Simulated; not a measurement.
# GdSi at 3 levels of theory: results, times and hardware

The system is a crystal of composition GdSi. A run at the HSE06 level (4 atoms, 6×6×4 k mesh) took 3.0 min, on 2 threads of an Arm Neoverse V2, building on an earlier run. Every run below took under ten minutes.

Cell: 4 atoms, space group P4/mmm, edges of 3.725, 3.725 and 6.476 Å, angles of 90°, 22.46 Å³ per atom. Single points with forces, stress, populations and fields on a grid, run with an electronic-structure code. Settings: plane waves to 420 eV with PAW; spin-polarised; started from an earlier run. Each run used 2 threads of an Arm Neoverse V2.
- PBE+U (8×8×4 mesh; U = 6 eV on Gd; also bands on a path, DOS and Bader charges): 44 s; no gap, pressure 0.0 GPa
- HSE06 (6×6×4 mesh): 3.0 min; no gap, pressure −0.6 GPa

No ratio is drawn from the two times, since the runs differ in settings.

Starting cell: 4 atoms, space group Pm-3m, edges of 3.563, 3.563 and 7.126 Å, angles of 90°, 22.62 Å³ per atom. Relaxation at fixed volume, computed with an electronic-structure code. Further output: populations. Settings: plane waves to 500 eV with PAW; a 10×10×5 k mesh; spin-polarised; started from an earlier run. r²SCAN took 5.1 min on 2 threads of an Arm Neoverse V2. Result: no gap.

The HSE06 run was launched with `dft run input.yaml --threads 2 --pin off --max-ram 2662MiB --backend cpu --events-out ev --progress --plain --runs-dir out`.

Times are wall-clock times, each measured once on a host shared with other jobs, which makes it rough. The program was a development build of December 2026, and later builds may differ in speed. With spin, its times can include a search for a lower state. The results hold for the settings shown, and need not be converged.
